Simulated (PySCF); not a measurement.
# How long does PBE0 take for C4H7O?

C4H7O (SMILES [OH+]=C1CCC1) has 12 atoms, and is taken here with a charge of +1 and with spin multiplicity 1. An NMR calculation at the PBE0/pcSseg-1 level (120 basis functions) needed 6.0 s in PySCF, on 1 thread of an AMD EPYC 7R43 (Zen 3).

Neighbour distances: C–O 1.26 Å, C–C 1.47 to 1.55 Å, O–H 0.98 Å, C–H 1.10 to 1.11 Å. NMR calculation, computed with PySCF 2.14.0 (with in-house routines). Settings: pcSseg-1 (120 functions); density fitting. PBE0 took 6.0 s on 1 thread of an AMD EPYC 7R43 (Zen 3). Result: mean C shielding 87.7 ppm, mean H shielding 26.46 ppm, HOMO–LUMO gap 7.15 eV.

The geometry is the same as above. Single point, computed with PySCF 2.14.0 (with in-house routines). Settings: def2-TZVP (197 functions); density fitting; continuum solvent, dimethylsulfoxide. ωB97X-D3(BJ) took 6.7 s on 1 thread of an AMD EPYC 7R43 (Zen 3). Result: energy −231.83176 hartree, HOMO–LUMO gap 12.20 eV.

Each time is the wall time of a single run on a shared host, where other jobs can slow it. Results belong to these settings; their convergence is not shown here.
